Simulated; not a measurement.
# The cost of calculations on Ti24O48Cl2

The system is a slab of composition Ti24O48Cl2. A run at the HSE06-D3(BJ) level (74 atoms, 3×2×1 k mesh) needed 54 s, on one NVIDIA H100 GPU and 4 threads of an AMD EPYC 7R13 (Zen 3).

Cell: 74 atoms, edges of 6.497, 8.877 and 27.775 Å, angles of 90°. Single points, run with an electronic-structure code. Settings: a 3×2×1 k mesh; no spin polarisation. Each one ran with one NVIDIA H100 GPU and 4 threads of an AMD EPYC 7R13 (Zen 3).
- PBE (plane waves to 420 eV with PAW; also forces): 7.6 s; gap 1.45 eV, largest force 3.597 eV/Å
- r²SCAN (plane waves to 500 eV with PAW; also forces): 11 s; gap 1.71 eV, largest force 3.788 eV/Å
- HSE06-D3(BJ) (plane waves to 420 eV with PAW): 54 s; gap 2.74 eV

No ratio to PBE is drawn for r²SCAN or HSE06-D3(BJ), since the runs differ in settings. The gap is 1.29 eV wider with HSE06-D3(BJ) than with PBE. The forces show that the atoms are well away from equilibrium.

Each time is the wall time of a single run on a shared host, where other jobs can slow it. Other jobs may have used the GPU too. The program was a development build of December 2026, and later builds may differ in speed. Gaps lie between the cell's highest filled and lowest empty level on the k mesh. Results belong to these settings; their convergence is not shown here.
